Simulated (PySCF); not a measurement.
# What OPBE and WP04 cost for C5H9ClO

C5H9ClO (SMILES ClC1CCCOC1) has 16 atoms, and is taken here as neutral and with spin multiplicity 1. An NMR calculation at the WP04/pcSseg-1 level (171 basis functions) took 29 s in PySCF, on 1 thread of an Arm Neoverse V1. Every run below took under a minute.

Neighbour distances: C–Cl 1.78 Å, C–O 1.41 Å, C–C 1.52 to 1.53 Å, C–H 1.09 to 1.10 Å. NMR calculations, run with PySCF 2.14.0 (with in-house routines). Settings: pcSseg-1 (171 functions); density fitting. Hardware for each run: 1 thread of an Arm Neoverse V1.
- OPBE (continuum solvent, dichloromethane): 17 s; mean C shielding 132.9 ppm, mean H shielding 28.68 ppm, HOMO–LUMO gap 5.84 eV
- WP04 (continuum solvent, acetonitrile; also field gradients and fields on a grid): 29 s; mean C shielding 117.5 ppm, mean H shielding 29.08 ppm, HOMO–LUMO gap 7.40 eV

No cost ratio is given, since the runs differ in settings.

Times are wall-clock times, each measured once on a host shared with other jobs, which makes it rough. Results belong to these settings; their convergence is not shown here.
